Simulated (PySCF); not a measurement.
## Electronic structure of C₄H₃NO (SMILES C=CC(=O)C#N) in real space

```xyz
9

C    -1.6559    0.0005    0.0156
C    -0.3987   -0.1398   -0.4186
C     0.7352    0.1667    0.4798
O     0.6362    0.5542    1.6181
C     2.0760   -0.0356   -0.1105
N     3.1304   -0.1897   -0.5629
H    -1.8442    0.3436    1.0373
H    -2.5114   -0.2190   -0.6269
H    -0.1675   -0.4808   -1.4317
```

Geometry: PBE0-D3(BJ)/def2-SVP.

Theory: PySCF 2.14, PBE0/def2-SVP, functional BLYP.

[The picture that belongs here is missing.]

Figure 1. (a) molecular electrostatic potential; (b) ELF on the molecular plane. Grey discs cover the atomic cores in the ELF map.

### Read the bonding off the picture.

The plane passes through C, O, N and H nuclei. C–N (1.16 Å): the ELF peaks at about 0.85 between the atoms (a short, multiple covalent bond). C–O (1.21 Å): the ELF peaks at about 0.90 between the atoms: a short, multiple covalent bond. C–C (1.34 Å): the ELF peaks at about 0.95 between the atoms; a multiple bond. C–H (1.09 Å): the ELF climbs to about 1 towards the hydrogen, as it does in any bond to H: an ordinary covalent bond to hydrogen. C–C (1.48 Å): the ELF peaks at about 0.95 between the atoms (a covalent bond). The ELF also peaks beside N6 and O4, away from the bonds: lone pairs. Outside the dense part of the molecule the potential is most negative (−1.8 V) near N6.

[The picture that belongs here is missing.]

Figure 2. The electrostatic potential painted on the density surface at 0.002 e/bohr³, seen across its widest extent; red is negative and blue positive. The bare structure is drawn below in the same view.

### Describe the electrostatic potential map.

The most negative region (about −1.5 V) lies over N6, the most positive (about +1.5 V) over H8 and H9. N6 is the likeliest acceptor of a hydrogen bond.

### What dipole moment does the calculation give?

Its dipole moment is 4.08 D.

[The picture that belongs here is missing.]

Figure 3. The LUMO at ±0.08 Å⁻³ᐟ² (teal and pink are the two phases), seen across its widest extent.

### What is the character of this orbital?

Its weight (Hirshfeld) is mainly on O4 (25 %), C3 (25 %), C1 (20 %), N6 (10 %), C2 (10 %) and C5 (10 %); it changes sign across the molecular plane (π type); π-bonding across C2–C3 and C3–C5; π-antibonding (a node) across C1–C2, C3–O4 and C5–N6. Its energy is −3.06 eV.

[The picture that belongs here is missing.]

Figure 4. Non-covalent interaction (NCI) plot: the surface where the reduced density gradient is 0.5, for densities under 0.05 a.u., coloured by sign(λ₂)ρ; seen from one side.

### Which non-covalent interactions does the plot reveal?

Between H7 and C1 on one side and O4 and C3 on the other: a weak contact, attractive (blue-green) on one side and crowded (olive to red) on the other.

Cost: the BLYP/pcSseg-2 NMR shielding run behind this (9 atoms in its input) took 74 s (wall time) on one thread (processor not recorded).
